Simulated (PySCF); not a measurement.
How long does M06-L take for CeNH6O3?

CeNH6O3 has 11 atoms, and is taken here with a charge of +1 and with spin multiplicity 1. A run at the M06-L level (116 basis functions) needed 13 s in PySCF, on 2 threads of an Arm Neoverse V2, building on an earlier run. Every run below took under a minute.

Neighbour distances: Ce–O 2.03 Å, Ce–N 2.55 Å, O–H 0.96 Å, N–H 1.03 Å. Single points with forces, run with PySCF 2.14.0. Settings: Ce lcecp-2-SVP with ECP46, O def2-SVP, H def2-SVP, N def2-SVP (116 functions); density fitting; started from an earlier run. Hardware for each run: 2 threads of an Arm Neoverse V2.

Method  Energy (hartree)  HOMO–LUMO gap (eV)  Wall time
PBE     −322.10322        6.03                8.3 s
M06-L   −322.34641        6.63                13 s

No ratio is drawn from the two times, because of a start from an earlier run.

The M06-L run was launched with:
    OMP_NUM_THREADS=2 python run.py

Times are wall-clock times, each measured once on a host shared with other jobs, which makes it rough. Results belong to these settings; their convergence is not shown here.
